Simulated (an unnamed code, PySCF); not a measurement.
# C2H4O4S at 3 levels of theory: results, times and hardware

C2H4O4S (SMILES O=S(=O)(O)C1CO1) has 11 atoms, and is taken here as neutral and with spin multiplicity 1.

Neighbour distances include: S–O 1.42 to 1.60 Å, C–S 1.81 Å, C–O 1.38 to 1.40 Å, C–C 1.46 Å. Single points, run with the unnamed code. Each run used 2 threads of an Intel Xeon at 2.7 GHz.
- r²SCAN-D4 (def2-SVP, 122 functions; no search from other starts): 2.4 s; energy −776.95524 hartree
- HF (STO-3G, 43 functions): 0.41 s; energy −765.19526 hartree

No ratio is drawn from the two times, since the runs differ in settings.

Neighbour distances include: S–O 1.42 to 1.60 Å, C–S 1.81 Å, C–O 1.38 to 1.40 Å, C–C 1.46 Å. NMR calculation with field gradients, computed with PySCF 2.14.0 (with in-house routines). Settings: aug-cc-pVDZ (201 functions); density fitting; ωB97X on 1 thread of an Arm Neoverse V2. Result: mean C shielding 148.5 ppm, mean H shielding 28.40 ppm, HOMO–LUMO gap 12.21 eV.

The r²SCAN-D4/def2-SVP run was launched with `dft run input.yaml --threads 2 --pin off --max-ram 4350MiB --events-out events.jsonl --progress --plain --runs-dir runs`.

Times are wall-clock times, each measured once on a shared host, where other jobs can slow it. The unnamed code was a development build of December 2026, and later builds may differ in speed. Unless noted, its times include a search for a lower state from other starts. Results belong to these settings; their convergence is not shown here.
